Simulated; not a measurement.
# The cost of calculations on C2H10NSi

C2H10NSi (SMILES [NH3+]CC[SiH3]) has 14 atoms, and is taken here with a charge of +1 and with spin multiplicity 1. A run at the r²SCAN-D4/def2-SVP level (110 basis functions) took 1.9 s, on 2 threads of an Arm Neoverse V2.

Neighbour distances include: Si–C 1.93 Å, C–N 1.50 Å, C–C 1.52 Å, Si–H 1.45 to 1.49 Å. Single points, computed with an electronic-structure code. Each run used 2 threads of an Arm Neoverse V2.
- r²SCAN-D4 (def2-SVP, 110 functions; no search from other starts): 1.9 s; energy −425.91729 hartree
- HF (STO-3G, 34 functions): 0.14 s; energy −419.82574 hartree

No ratio is drawn from the two times, since the runs differ in settings.

The r²SCAN-D4/def2-SVP run was launched with `dft run input.yaml --threads 2 --pin off --max-ram 4350MiB --events-out events.jsonl --progress --plain --runs-dir runs`.

Times are wall-clock times, each measured once on a shared host, where other jobs can slow it. The program was a development build of December 2026, and later builds may differ in speed. Unless noted, its times include a search for a lower state from other starts. Results belong to these settings; their convergence is not shown here.
